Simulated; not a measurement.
# CH5NO: results and run times by method

CH5NO (SMILES N[CH][OH2+]) has 8 atoms, and is taken here with a charge of +1 and with spin multiplicity 2. A run at the r²SCAN-D4/def2-SVP level (67 basis functions) finished in 2.4 s, on 1 thread of an Arm Neoverse V1. Every run below took under ten seconds.

Neighbour distances include: C–O 1.46 Å, C–N 1.36 Å, O–H 0.98 to 0.99 Å, N–H 1.01 Å. Single points, computed with an electronic-structure code. Settings: unrestricted. Hardware for each run: 1 thread of an Arm Neoverse V1.

| Method | Basis | Energy (hartree) | Wall time | Notes |
| --- | --- | --- | --- | --- |
| r²SCAN-D4 | def2-SVP (67 functions) | −170.50081 | 2.4 s | no search from other starts |
| HF | STO-3G (20 functions) | −167.61806 | 0.12 s |  |

No ratio is drawn from the two times, since the runs differ in settings.

The r²SCAN-D4/def2-SVP run was launched with `dft run input.yaml --threads 1 --pin off --max-ram 2610MiB --events-out events.jsonl --progress --plain --runs-dir runs`.

Times are wall-clock times, each measured once on a shared host, where other jobs can slow it. The program was a development build of December 2026, and later builds may differ in speed. Unless noted, its times include a search for a lower state from other starts. Results belong to these settings; their convergence is not shown here.
